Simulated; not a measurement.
# Timings for GaAlBSiH4Cl: HF and r²SCAN

GaAlBSiH4Cl has 9 atoms, and is taken here as neutral and with spin multiplicity 1. A run at the r²SCAN-D4/def2-SVP level (120 basis functions) took 2.1 s, on 2 threads of an Intel Xeon Platinum 8375C (Ice Lake). Every run below took under ten seconds.

Neighbour distances include: Ga–Cl 2.44 Å, Ga–Al 2.95 Å, Al–Cl 2.31 Å, B–Si 1.82 Å. Single points, computed with an electronic-structure code. Hardware for each run: 2 threads of an Intel Xeon Platinum 8375C (Ice Lake).

| Method | Basis | Energy (hartree) | HOMO–LUMO gap (eV) | Wall time | Notes |
| --- | --- | --- | --- | --- | --- |
| r²SCAN-D4 | def2-SVP (120 functions) | −2943.50705 | 2.00 | 2.1 s | no search from other starts |
| HF | STO-3G (54 functions) | −2906.59937 | – | 2.6 s |  |

No cost ratio is given, since the runs differ in settings.

The r²SCAN-D4/def2-SVP run was launched with `dft run input.yaml --threads 2 --pin off --max-ram 4350MiB --events-out events.jsonl --progress --plain --runs-dir runs`.

Times are wall-clock times, each measured once on a host shared with other jobs, which makes it rough. The times of the program are those of a development build of December 2026. Unless noted, its times include a search for a lower state from other starts. Results belong to these settings; their convergence is not shown here.
